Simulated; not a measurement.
# The cost of calculations on Mo3Al

The system is a crystal of composition Mo3Al. A relaxation of cell and atoms at the r²SCAN level (8 atoms, 8×8×8 k mesh) finished in 3.5 min, on 1 thread of an Arm Neoverse N1. Every run below took under five minutes.

Starting cell: 8 atoms, space group Pm-3n, edges of 4.951 Å, angles of 90°, 15.17 Å³ per atom. Relaxations of cell and atoms, computed with an electronic-structure code. Settings: an 8×8×8 k mesh; no spin polarisation.
- PBE (plane waves to 420 eV with PAW): 27 s on 1 thread of an Intel Xeon 6975P-C (Granite Rapids); relaxed volume 15.32 Å³/atom, no gap
- r²SCAN (plane waves to 500 eV with PAW): 3.5 min on 1 thread of an Arm Neoverse N1; relaxed volume 15.13 Å³/atom, no gap

No cost ratio is given, since the runs differ in hardware and settings.

The r²SCAN run was launched with `dft run input.yaml --threads 1 --pin off --max-ram 2560MiB --backend cpu --events-out ev --progress --plain --runs-dir out`.

Each time is the wall time of a single run on a host shared with other jobs, which makes it rough. The program was a development build of December 2026, and later builds may differ in speed. The results hold for the settings shown, and need not be converged.
